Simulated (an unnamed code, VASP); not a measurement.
MgZn3S4: results and run times by method

The system is a crystal of composition MgZn3S4. A relaxation of cell and atoms at the r²SCAN+rVV10 level (8 atoms, 4×4×6 k mesh) needed 60 min in VASP, with 1 MPI rank on an AMD EPYC (Zen 5).

Starting cell: 8 atoms, space group Cmmm, edges of 6.195, 6.195 and 3.583 Å, angles of 90°, 90° and 109.4°, 16.21 Å³ per atom. Relaxation of cell and atoms, computed with VASP 6.6.1. Settings: plane waves to 660 eV with PAW (Mg, S, Zn); a 4×4×6 k mesh; no spin polarisation. r²SCAN+rVV10 took 60 min with 1 MPI rank on an AMD EPYC (Zen 5). Result: relaxed volume 16.41 Å³/atom, gap 0.20 eV.

The time of r²SCAN+rVV10 includes a first relaxation with PBE, which took 7.4 min.

Starting cell: 8 atoms, space group Cmmm, edges of 6.665, 6.665 and 3.880 Å, angles of 90°, 90° and 109.7°, 20.29 Å³ per atom. Relaxation of cell and atoms, run with the unnamed code. Settings: plane waves to 420 eV with PAW; a 4×4×6 k mesh; no spin polarisation; PBEsol. Result: relaxed volume 16.21 Å³/atom, no gap.

Each step of the r²SCAN+rVV10 run was launched with:
    mpirun -np 1 vasp_std > vasp.out

Each time is the wall time of a single run on a shared host, where other jobs can slow it. Gaps are read on the k mesh, which can miss the band edges. The results hold for the settings shown, and need not be converged.
